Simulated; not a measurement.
Mn2Cu2: results and run times by method

Mn2Cu2 has 4 atoms, and is taken here with a charge of +1 and with spin multiplicity 10, which need not be its ground state. A run at the PBE0-D4/def2-TZVP level (180 basis functions) finished in 27 s, on 4 threads of an Intel Xeon at 2.5 GHz.

Neighbour distances: Mn–Cu 2.43 Å, Mn–Mn 2.51 Å. Single points, run with an electronic-structure code. Settings: def2-TZVP (180 functions); unrestricted; no search from other starts. Hardware for each run: 4 threads of an Intel Xeon at 2.5 GHz.

Method     Energy (hartree)  Wall time  Notes
PBE-D4     −5581.92288       8.0 s      started from an earlier run
r²SCAN-D4  −5582.79264       51 s       started from an earlier run
PBE0-D4    −5581.92365       27 s

No ratio to PBE-D4 is drawn for r²SCAN-D4 or PBE0-D4, because of different settings or a start from an earlier run.

The PBE0-D4 run was launched with:
    dft run in.yaml --threads 4 --pin off --events-out ev --progress --plain --max-ram 4787MiB

Each time is the wall time of a single run on a host shared with other jobs, which makes it rough. The program was a development build of December 2026, and later builds may differ in speed. Results belong to these settings; their convergence is not shown here.
